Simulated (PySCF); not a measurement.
# What B97-2 and PBE0 cost for CH9BNPSi

CH9BNPSi (SMILES CNBP[SiH3]) has 14 atoms, and is taken here as neutral and with spin multiplicity 1. An NMR calculation at the PBE0/3-21G level (71 basis functions) took 5.0 s in PySCF, on 1 thread of an Arm Neoverse V1.

Neighbour distances include: Si–P 2.22 Å, B–P 1.89 Å, C–N 1.45 Å, B–N 1.38 Å. NMR calculations, computed with PySCF 2.14.0 (with in-house routines). Settings: density fitting. Each run used 1 thread of an Arm Neoverse V1.
- B97-2 (pcSseg-1, 144 functions): 14 s; mean C shielding 145.9 ppm, mean H shielding 28.30 ppm, HOMO–LUMO gap 6.47 eV
- PBE0 (3-21G, 71 functions; continuum solvent, chloroform): 5.0 s; mean C shielding 172.4 ppm, mean H shielding 29.55 ppm, HOMO–LUMO gap 7.00 eV
- ωB97X (pcSseg-1, 144 functions; also field gradients and fields on a grid): 28 s; mean C shielding 150.2 ppm, mean H shielding 28.34 ppm, HOMO–LUMO gap 11.02 eV

No ratio to B97-2/pcSseg-1 is drawn for PBE0/3-21G or ωB97X/pcSseg-1, since the runs differ in settings.

Times are wall-clock times, each measured once on a shared host, where other jobs can slow it. The results hold for the settings shown, and need not be converged.
